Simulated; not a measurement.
C2H4BK: results and run times by method

C2H4BK has 8 atoms, and is taken here as neutral and with spin multiplicity 3, which need not be its ground state. A run at the PBE0/def2-TZVPD level (183 basis functions) needed 78 s, on 2 threads of an Intel Xeon 6975P-C (Granite Rapids). Every run below took under five minutes.

Neighbour distances include: K–C 2.71 to 3.14 Å, K–B 2.75 Å, C–C 1.22 Å, B–C 1.59 Å. Single point, computed with an electronic-structure code. Settings: def2-TZVPD (183 functions); unrestricted. PBE0 took 78 s on 2 threads of an Intel Xeon 6975P-C (Granite Rapids). Result: energy −702.91749 hartree.

Another geometry was used too. Neighbour distances include: K–C 2.76 to 3.45 Å, K–B 2.50 Å, C–C 1.20 Å, B–C 1.57 Å. Single point, computed with an electronic-structure code. Settings: def2-SVP (86 functions); unrestricted; no search from other starts. r²SCAN-D4 took 3.3 s on 2 threads of an Intel Xeon 6975P-C (Granite Rapids). Result: energy −702.91336 hartree.

The PBE0/def2-TZVPD run was launched with:
    dft run input.yaml --threads 2 --pin off --max-ram 4350MiB --events-out events.jsonl --progress --plain --runs-dir runs

Each time is the wall time of a single run on a host shared with other jobs, which makes it rough. The program was a development build of December 2026, and later builds may differ in speed. Unless noted, its times include a search for a lower state from other starts. The results hold for the settings shown, and need not be converged.
